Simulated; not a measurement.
# What LDA and PBE0 cost for SnI2Cl2

SnI2Cl2 has 5 atoms, and is taken here with a charge of +1 and with spin multiplicity 2. A run at the PBE0/def2-SVPD level (156 basis functions) took 72 s, on 2 threads of an Arm Neoverse V2. Every run below took under five minutes.

Neighbour distances: Sn–I 2.66 Å, Sn–Cl 2.33 Å. Single point, run with an electronic-structure code. Settings: def2-SVPD (156 functions); unrestricted; core potential. PBE0 took 72 s on 2 threads of an Arm Neoverse V2. Result: energy −1729.36967 hartree.

Another geometry was used too. Neighbour distances: Sn–I 2.67 to 2.68 Å, Sn–Cl 2.25 Å. The geometry need not be a minimum. Single point with forces, run with an electronic-structure code. Settings: def2-TZVPD (266 functions); unrestricted; no search from other starts; core potential. LDA took 2.1 s on 8 threads of an Intel Xeon 6975P-C (Granite Rapids). Result: energy −1725.85332 hartree.

The PBE0/def2-SVPD run was launched with `dft run input.yaml --threads 2 --pin off --max-ram 5220MiB --events-out events.jsonl --progress --plain --runs-dir runs`.

Times are wall-clock times, each measured once on a shared host, where other jobs can slow it. The times of the program are those of a development build of December 2026. Unless noted, its times include a search for a lower state from other starts. The results hold for the settings shown, and need not be converged.
